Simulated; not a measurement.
# C3H12GeSi at 11 levels of theory: results, times and hardware

C3H12GeSi (SMILES C[Si](C)(C)[GeH3]) has 17 atoms, and is taken here as neutral and with spin multiplicity 1. A run at the CCSD(T)/def2-SVP level (152 basis functions) took 19 s, on 4 threads of an Intel Xeon Platinum 8488C (Sapphire Rapids). Every run below took under a minute.

Neighbour distances: Ge–Si 2.39 Å, Si–C 1.88 Å, Ge–H 1.54 Å, C–H 1.09 Å. Single points, computed with an electronic-structure code. Each run used 4 threads of an Intel Xeon Platinum 8488C (Sapphire Rapids).

| Method | Basis | Energy (hartree) | Correlation energy (hartree) | HOMO–LUMO gap (eV) | Dipole (D) | Wall time | Notes |
| --- | --- | --- | --- | --- | --- | --- | --- |
| BLYP-D4 | def2-TZVPP (351 functions) | −2488.11590 | – | 6.22 | – | 3.7 s |  |
| revPBE-D4 | def2-TZVPP (351 functions) | −2487.90421 | – | 6.40 | – | 2.6 s |  |
| B97M-V | def2-TZVPP (351 functions) | −2487.67526 | – | 6.75 | – | 9.0 s |  |
| r²SCAN-D4 | def2-TZVPP (351 functions) | −2488.01878 | – | 6.97 | 1.55 | 6.5 s | also forces |
| HSE06-D4 | def2-TZVPP (351 functions) | −2487.58665 | – | 7.44 | – | 5.5 s |  |
| LC-ωPBE | def2-TZVPP (351 functions) | −2487.69951 | – | 12.77 | – | 4.5 s |  |
| PBE0-D4 | def2-TZVPP (351 functions) | −2487.60215 | – | 8.20 | – | 4.8 s |  |
| PBE-QIDH | def2-TZVPP (351 functions) | −2487.16462 | – | – | – | 9.0 s | 17 frozen orbitals |
| MP2 | def2-TZVPP (351 functions) | −2485.91052 | −0.93279 | – | – | 7.0 s | 17 frozen orbitals |
| RPA@PBE | def2-TZVPP (351 functions) | −2486.50889 | −1.60162 | – | – | 11 s | 17 frozen orbitals |
| CCSD(T) | def2-SVP (152 functions) | −2485.35140 | −0.87303 | – | – | 19 s | 17 frozen orbitals |

On like hardware and at like settings, PBE-QIDH/def2-TZVPP took about 2.4 times as long as BLYP-D4/def2-TZVPP, MP2/def2-TZVPP about 1.9 times and RPA@PBE/def2-TZVPP about 3.0 times. No ratio to BLYP-D4/def2-TZVPP is drawn for r²SCAN-D4/def2-TZVPP or CCSD(T)/def2-SVP, since the runs differ in settings.

The CCSD(T)/def2-SVP run was launched with `dft run in.yaml --threads 4 --pin off --events-out ev --progress --plain --max-ram 11315MiB`.

Each time is the wall time of a single run on a shared host, where other jobs can slow it. The program was a development build of December 2026, and later builds may differ in speed. Unless noted, its times include a search for a lower state from other starts. The results hold for the settings shown, and need not be converged.
